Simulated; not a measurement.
# How long does PBE0 take for P3S?

P3S has 4 atoms, and is taken here with a charge of −1 and with spin multiplicity 1. A run at the PBE0-D4/def2-TZVPD level (175 basis functions) finished in 1.4 s, on 4 threads of an Intel Xeon 6975P-C (Granite Rapids), building on an earlier run.

Neighbour distances: P–S 2.11 Å, P–P 2.11 Å. Single points, computed with an electronic-structure code. Settings: no search from other starts. Each run used 4 threads of an Intel Xeon 6975P-C (Granite Rapids).
- PBE-D4 (def2-TZVPD, 175 functions; started from an earlier run): 0.90 s; energy −1421.77833 hartree, HOMO–LUMO gap 2.25 eV
- r²SCAN-D4 (def2-TZVPD, 175 functions; started from an earlier run): 1.8 s; energy −1422.29614 hartree, HOMO–LUMO gap 2.45 eV
- HSE06-D4 (cc-pVTZ-DK, 136 functions; also forces): 1.4 s; energy −1425.41578 hartree
- PBE0-D4 (def2-TZVPD, 175 functions; started from an earlier run): 1.4 s; energy −1421.88048 hartree, HOMO–LUMO gap 3.67 eV

No ratio to PBE-D4/def2-TZVPD is drawn for r²SCAN-D4/def2-TZVPD, HSE06-D4/cc-pVTZ-DK or PBE0-D4/def2-TZVPD, because of different settings or a start from an earlier run. The highest filled level lies above zero in at least one run, where the extra charge is then held only by the finite basis.

The PBE0-D4/def2-TZVPD run was launched with `dft run in.yaml --threads 4 --pin off --events-out ev --progress --plain --max-ram 3916MiB`.

Each time is the wall time of a single run on a shared host, where other jobs can slow it. The program was a development build of December 2026, and later builds may differ in speed. The results hold for the settings shown, and need not be converged.
